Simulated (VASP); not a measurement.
# AlN (F-43m) in VASP: a series of runs

Runs on AlN. Level: LDA. Tasks: phonons, elastic constants.

Everything below comes from runs of VASP 6.6.1. Logs are shortened: lines on timing, memory, paths and dates and some standing lists are left out, and cuts for length are marked.

## Step 1: The crystal as given

Symmetry: F-43m, No. 216, cubic system. Conventional cell: a = 4.246 Å, b = 4.246 Å, c = 4.246 Å, α = 90.00°, β = 90.00°, γ = 90.00°. Al (site symmetry -43m) is surrounded by 4 N at 1.84 Å. N (site symmetry -43m) is surrounded by 4 Al at 1.84 Å.

Measurements of this composition are mostly on another form, of space group No. 186.

## Step 2: Phonons, LDA

INCAR reads:

```
ALGO = Normal ; EDIFF = 1E-8
ENCUT = 520 ; GGA = CA
IBRION = 8 ; ISIF = 2
ISMEAR = 0 ; LASPH = True
LCHARG = True ; LEPSILON = True
LREAL = False ; LWAVE = False
NBANDS = 11 ; NELM = 60
NSW = 1 ; PREC = Accurate
SIGMA = 0.01
```

KPOINTS reads:

```
k-points
0
Gamma
  10 10 10
```

POSCAR reads:

```
AlN
1.0
    0.0000000000      2.1232337802      2.1232337802
    2.1232337802      0.0000000000      2.1232337802
    2.1232337802      2.1232337802      0.0000000000
Al N
1 1
Direct
    0.0000000000      0.0000000000      0.0000000000
    0.7500000000      0.7500000000      0.7500000000
```

Potentials or basis: VASP PAW LDA potentials, release 64 (Al, N).

Launch:

```console
> cat potpaw_LDA.64/Al/POTCAR potpaw_LDA.64/N/POTCAR > POTCAR
> mpirun -np 1 vasp_std > vasp.out
```

OUTCAR:

```text
EDIFF = 1E-8
   ENCUT = 520
   GGA = CA
   IBRION = 8
   ISIF = 2
   ISMEAR = 0
   LASPH = True
   LEPSILON = True
   LREAL = False
   NELM = 60
   NSW = 1
   PREC = Accurate

 ion  position               nearest neighbor table
   1  0.000  0.000  0.000-   2 1.84   2 1.84   2 1.84   2 1.84
   2  0.750  0.750  0.750-   1 1.84   1 1.84   1 1.84   1 1.84

  LATTYP: Found a face centered cubic cell.
 ALAT       =     4.2464675604

  Lattice vectors:

 A1 = (   0.0000000000,   2.1232337802,   2.1232337802)
 A2 = (   2.1232337802,   0.0000000000,   2.1232337802)
 A3 = (   2.1232337802,   2.1232337802,   0.0000000000)

Analysis of symmetry for initial positions (statically):
=====================================================================
 Subroutine PRICEL returns:
 Original cell was already a primitive cell.

 Routine SETGRP: Setting up the symmetry group for a
 face centered cubic supercell.

 Subroutine GETGRP returns: Found 24 space group operations
 (whereof 24 operations were pure point group operations)
 out of a pool of 48 trial point group operations.

The static configuration has the point symmetry T_d .

Analysis of symmetry for dynamics (positions and initial velocities):
=====================================================================
 Subroutine PRICEL returns:
 Original cell was already a primitive cell.

 Routine SETGRP: Setting up the symmetry group for a
 face centered cubic supercell.

 Subroutine GETGRP returns: Found 24 space group operations
 (whereof 24 operations were pure point group operations)
 out of a pool of 48 trial point group operations.

The dynamic configuration has the point symmetry T_d .

 Subroutine INISYM returns: Found 24 space group operations
 (whereof 24 operations are pure point group operations),
 and found     1 'primitive' translations

----------------------------------------------------------------------------------------

[... 569 lines left out ...]
     0.00000 13.69912 -0.00017

 MACROSCOPIC STATIC DIELECTRIC TENSOR (including local field effects in DFT)
 ------------------------------------------------------
           4.443784     0.000000     0.000000
           0.000000     4.443784     0.000000
          -0.000000    -0.000000     4.443784
 ------------------------------------------------------

 PIEZOELECTRIC TENSOR (including local field effects)  for field in x, y, z        (e  Angst)
          XX          YY          ZZ          XY          YZ          ZX
  --------------------------------------------------------------------------------
  x     0.00000     0.00000    -0.00000     0.00000     0.69338     0.00000
  y     0.00000     0.00000    -0.00000     0.00000     0.00000     0.69338
  z     0.00000     0.00000    -0.00000     0.69338     0.00000     0.00000

 PIEZOELECTRIC TENSOR (including local field effects)  for field in x, y, z        (C/m^2)
          XX          YY          ZZ          XY          YZ          ZX
  --------------------------------------------------------------------------------
  x     0.00000     0.00000    -0.00000     0.00000     0.58031     0.00000
  y     0.00000     0.00000    -0.00000     0.00000     0.00000     0.58031
  z     0.00000     0.00000    -0.00000     0.58031     0.00000     0.00000

 BORN EFFECTIVE CHARGES (including local field effects) (in |e|, cummulative output)
 ---------------------------------------------------------------------------------
 ion    1
    1     2.52106     0.00000     0.00000
    2     0.00000     2.52106     0.00000
    3    -0.00000     0.00000     2.52106
 ion    2
    1    -2.52106    -0.00000    -0.00000
    2     0.00000    -2.52106    -0.00000
    3     0.00000    -0.00000    -2.52106

 INTERNAL STRAIN TENSOR FOR ION    2 for displacements in x,y,z  (eV/Angst):
          X           Y           Z          XY          YZ          ZX
  --------------------------------------------------------------------------------
  x     0.00000     0.00000     0.00000     0.00000    13.69912     0.00000
  y     0.00000     0.00000     0.00000     0.00000     0.00000    13.69912
  z     0.00000     0.00000     0.00000    13.69912     0.00000     0.00000

 SECOND DERIVATIVES (NOT SYMMETRIZED)
 ------------------------------------
               1X          1Y          1Z          2X          2Y          2Z
  1X   -18.421399    0.000000    0.000000   18.421399    0.000000    0.000000
  1Y     0.000000  -18.421399    0.000000    0.000000   18.421399    0.000000
  1Z     0.000000    0.000000  -18.421399    0.000000    0.000000   18.421399
  2X    18.422033    0.000000    0.000000  -18.422033    0.000000    0.000000
  2Y     0.000000   18.422033    0.000000    0.000000  -18.422033    0.000000
  2Z     0.000000    0.000000   18.422033    0.000000    0.000000  -18.422033

 Eigenvectors and eigenvalues of the dynamical matrix
 ----------------------------------------------------

   1 f  =   22.100646 THz   138.862457 2PiTHz  737.198211 cm-1    91.400888 meV
             X         Y         Z           dx          dy          dz
      0.000000  0.000000  0.000000     0.000000    0.584491    0.000000
      3.184851  3.184851  3.184851     0.000000   -0.811400    0.000000
[... 21 lines left out ...]
   6 f/i=    0.000180 THz     0.001132 2PiTHz    0.006008 cm-1     0.000745 meV
             X         Y         Z           dx          dy          dz
      0.000000  0.000000  0.000000     0.000000    0.000000    0.811400
      3.184851  3.184851  3.184851     0.000000    0.000000    0.584491

--------------------------------------------------------------------------------------------------------

 MACROSCOPIC STATIC DIELECTRIC TENSOR IONIC CONTRIBUTION
 ------------------------------------------------------
           3.261219    -0.000000     0.000000
          -0.000000     3.261219    -0.000000
           0.000000    -0.000000     3.261219
 ------------------------------------------------------

 ELASTIC MODULI CONTR FROM IONIC RELAXATION (kBar)
 Direction    XX          YY          ZZ          XY          YZ          ZX
 --------------------------------------------------------------------------------
 XX          -0.0000     -0.0000     -0.0000     -0.0000     -0.0000     -0.0000
 YY          -0.0000     -0.0000     -0.0000     -0.0000     -0.0000     -0.0000
 ZZ          -0.0000     -0.0000     -0.0000     -0.0000     -0.0000     -0.0000
 XY          -0.0000     -0.0000     -0.0000   -813.5771     -0.0000      0.0000
 YZ          -0.0000     -0.0000     -0.0000     -0.0000   -813.5771      0.0000
 ZX          -0.0000     -0.0000     -0.0000      0.0000      0.0000   -813.5771
 --------------------------------------------------------------------------------

 PIEZOELECTRIC TENSOR IONIC CONTR  for field in x, y, z        (C/m^2)
          XX          YY          ZZ          XY          YZ          ZX
  --------------------------------------------------------------------------------
  x    -0.00000    -0.00000    -0.00000    -0.00000    -1.53272     0.00000
  y    -0.00000    -0.00000    -0.00000     0.00000     0.00000    -1.53272
  z    -0.00000    -0.00000    -0.00000    -1.53272    -0.00000     0.00000
```

stdout:

```text
POSCAR found type information on POSCAR AlN
 POSCAR found :  2 types and       2 ions
 scaLAPACK will be used
 LDA part: xc-table for (Slater(with rela. corr.)+CA(PZ))
 , standard interpolation
 POSCAR, INCAR and KPOINTS ok, starting setup
 FFT: planning ... GRIDC
 FFT: planning ... GRID_SOFT
 FFT: planning ... GRID
[... 24 lines left out ...]
 Linear response to external field, progress :
  Direction:   3
 dielectric tensor                  component  3 :     0.411     0.624     4.444
 Linear response DOF=           2
 Linear response progress:
 first order change of Fermi-energy   0.92968E-04
 force on displaced ion       1 direction 1 : -18.421   0.000   0.000
 Born effective charge ion    1 direction 1 :   2.521   0.000   0.000
 Linear response progress:
 first order change of Fermi-energy   0.53126E-04
 force on displaced ion       2 direction 1 : -18.422   0.000   0.000
 Born effective charge ion    2 direction 1 :  -2.521   0.000   0.000
 Born effective charges drift removed
 Linear response finished
```

Wall time 2.1 min (1 thread of Intel Xeon 6975P-C, shared host); peak memory 0.21 GiB.

Results:

```
Electronic dielectric tensor (diagonal)                 : 4.44
Born charges (mean of the diagonal)                     : Al +2.52; N -2.52 e
Highest phonon frequency at Γ, LO-TO splitting left out : 737 cm⁻¹
```

Phonon frequencies in cm⁻¹ (negative: imaginary):
```tsv
q point	frequencies
(0.000, 0.000, 0.000)	0 0 0 737 737 737
```

Electronic dielectric tensor:
```
4.44 0.00 0.00
0.00 4.44 0.00
0.00 0.00 4.44
```

Born effective charge tensors (e):
atom 1, Al
```
2.52 0.00 0.00
0.00 2.52 0.00
0.00 0.00 2.52
```
atom 2, N
```
-2.52  0.00  0.00
 0.00 -2.52  0.00
 0.00  0.00 -2.52
```

Caveat: the atoms weren't relaxed first, which shifts response properties.

## Step 3: Elastic constants, LDA

This run uses another cell than the first one, of 10.09 Å³/atom, 1.054 times its volume.

INCAR reads:

```
SYSTEM = AlN
  ALGO = Normal
  EDIFF = 1E-8
  ENCUT = 600
  GGA = CA
  IBRION = 6
  ISIF = 3
  ISMEAR = 0
  LASPH = .True.
  LCHARG = .False.
  LREAL = .False.
  LWAVE = .False.
  NELM = 60
  NFREE = 2
  NSW = 1
  POTIM = 0.015
  PREC = Accurate
  SIGMA = 0.01
```

KPOINTS reads:

```
k-points
0
Gamma
  10 10 10
  0 0 0
```

POSCAR reads:

```
AlN
1.0
    0.0000000000      2.1611053186      2.1611053186
    2.1611053186      0.0000000000      2.1611053186
    2.1611053186      2.1611053186      0.0000000000
Al N
1 1
Direct
    0.0000000000      0.0000000000      0.0000000000
    0.7500000000      0.7500000000      0.7500000000
```

Potentials or basis: VASP PAW LDA potentials, release 64 (Al, N).

Launch:

```console
> cat potpaw_LDA.64/Al/POTCAR potpaw_LDA.64/N/POTCAR > POTCAR
> mpirun -np 1 vasp_std > vasp.out
```

It took 10 min on 1 thread of AMD EPYC 7R13, shared host; peak memory 0.21 GiB.

The run converged. Its results:

```
Elastic constants C11, C12, C44                         : 312, 181, 191 GPa
Voigt bulk modulus                                      : 225 GPa
Highest phonon frequency at Γ, LO-TO splitting left out : 684 cm⁻¹
```

Phonon frequencies in cm⁻¹ (negative: imaginary):
| q point | frequencies |
| --- | --- |
| (0.000, 0.000, 0.000) | 0 0 0 684 684 684 |

Elastic tensor in Voigt notation (GPa, in the Cartesian axes of the cell as first typed):
```
312 181 181   0   0   0
181 312 181   0   0   0
181 181 312   0   0   0
  0   0   0 191   0   0
  0   0   0   0 191   0
  0   0   0   0   0 191
```

Clamped-ion elastic tensor (GPa):
```
312 181 181   0   0   0
181 312 181   0   0   0
181 181 312   0   0   0
  0   0   0 246   0   0
  0   0   0   0 246   0
  0   0   0   0   0 246
```

Note on the elastic constants: the cell is under a pressure of 3.6 GPa, the mean of the first three numbers on the first "in kB" line of OUTCAR. By the convention of its IBRION = 6 tables, VASP leaves the pressure out of the nine constants of the upper-left block (C11, C12, …, C33). The slopes of stress against strain, which give the moduli and decide stability, include it. So 3.6 GPa was added to those nine, and the others, such as C44, are unchanged. That makes C11 312 GPa in place of 308, and the Voigt bulk modulus 225 GPa in place of 221.

Caveat: the cell is under stress, which shifts elastic constants.

[end of part 1 of 3]
